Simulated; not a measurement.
How long does CCSD take for CH3NaO?

CH3NaO has 6 atoms, and is taken here as neutral and with spin multiplicity 1. A run at the CCSD/x2c-SVPall level (58 basis functions) took 2.0 s, on 1 thread of an Intel Xeon 6975P-C (Granite Rapids). Every run below took under ten seconds.

Neighbour distances: Na–O 2.06 Å, Na–C 2.83 Å, C–O 1.46 Å, C–H 1.07 to 1.10 Å. Single points, computed with an electronic-structure code.

Method  Basis                      Energy (hartree)  Correlation energy (hartree)  Wall time  Hardware                                               Notes
HF      pc-2 (121 functions)       −276.33965        –                             0.46 s     1 thread, Intel Xeon Platinum 8488C (Sapphire Rapids)
CCSD    x2c-SVPall (58 functions)  −276.78332        −0.36625                      2.0 s      1 thread, Intel Xeon 6975P-C (Granite Rapids)          3 frozen orbitals; also forces

No ratio is drawn from the two times, since the runs differ in hardware and settings.

The CCSD/x2c-SVPall run was launched with:
    dft run job.yaml --threads 1 --pin off --max-ram 2610MiB --events-out events.jsonl --progress --plain --runs-dir runs

Each time is the wall time of a single run on a host shared with other jobs, which makes it rough. The program was a development build of December 2026, and later builds may differ in speed. Unless noted, its times include a search for a lower state from other starts. Results belong to these settings; their convergence is not shown here.
